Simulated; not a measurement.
# How long does HSE06 take for Hf7O15F?

The system is a supercell of composition Hf7O15F with a charge of −2 per cell. A run at the HSE06 level (23 atoms, 1×1×1 shifted k mesh) took 34 s, on one NVIDIA H100 GPU and 2 threads of an AMD EPYC 7R13 (Zen 3), building on an earlier run. Every run below took under a minute.

Cell: 23 atoms, edges of 7.192, 7.352 and 7.330 Å, angles of 58.7°, 60.8° and 60.5°, 11.91 Å³ per atom. Single points with forces, computed with an electronic-structure code. Settings: a 1×1×1 shifted k mesh; spin-polarised; total moment held. Each one ran with one NVIDIA H100 GPU and 2 threads of an AMD EPYC 7R13 (Zen 3).
- PBE (plane waves to 550 eV with PAW (an earlier set)): 3.9 s; gap 0.21 eV, largest force 0.028 eV/Å, net moment 1.00 μB
- r²SCAN (plane waves to 500 eV with PAW (an earlier set)): 5.1 s; gap 0.33 eV, largest force 0.383 eV/Å, net moment 1.00 μB
- HSE06 (plane waves to 420 eV with PAW (an earlier set); started from an earlier run; also populations, field gradients and analysis of states): 34 s; gap 1.37 eV, largest force 0.890 eV/Å, net moment 1.00 μB

No ratio to PBE is drawn for r²SCAN or HSE06, since the runs differ in settings. At one k point in this cell, the results of HSE06 may be off.

Each time is the wall time of a single run on a host shared with other jobs, which makes it rough. Other jobs may have used the GPU too. The times of the program are those of a development build of December 2026. With spin, its times can include a search for a lower state. Gaps lie between the cell's highest filled and lowest empty level on the k mesh. The 1×1×1 mesh is coarse, and a denser one would cost more. Results belong to these settings; their convergence is not shown here.
